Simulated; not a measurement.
# The cost of calculations on Si7AsO16

The system is a supercell of composition Si7AsO16. A run at the HSE06 level (24 atoms, 1×1×1 shifted k mesh) finished in 50 s, on 8 threads of an Arm Neoverse N1, building on an earlier run. Every run below took under a minute.

Cell: 24 atoms, edges of 8.726, 8.726 and 7.186 Å, angles of 65.7°, 65.7° and 48.6°, 15.27 Å³ per atom. Single points with forces, computed with an electronic-structure code. Settings: a 1×1×1 shifted k mesh; spin-polarised; total moment held. Each one ran with 8 threads of an Arm Neoverse N1.

| Method | Basis | Gap (eV) | Largest force (eV/Å) | Net moment (μB) | Wall time | Notes |
| --- | --- | --- | --- | --- | --- | --- |
| PBE | PAW (an earlier set), 550 eV | 0.82 | 0.014 | 1.00 | 6.8 s |  |
| r²SCAN | PAW (an earlier set), 500 eV | 1.45 | 0.463 | 1.00 | 11 s |  |
| HSE06 | PAW (an earlier set), 420 eV | 2.37 | 0.661 | 1.00 | 50 s | started from an earlier run; also populations, field gradients and analysis of states |

No ratio to PBE is drawn for r²SCAN or HSE06, since the runs differ in settings.

The HSE06 run was launched with `dft run input.yaml --threads 8 --pin off --max-ram 19783MiB --backend cpu --events-out ev --progress --plain --runs-dir out`.

Times are wall-clock times, each measured once on a shared host, where other jobs can slow it. The times of the program are those of a development build of December 2026. With spin, its times can include a search for a lower state. Gaps lie between the cell's highest filled and lowest empty level on the k mesh. The 1×1×1 mesh is coarse, and a denser one would cost more. The results hold for the settings shown, and need not be converged.
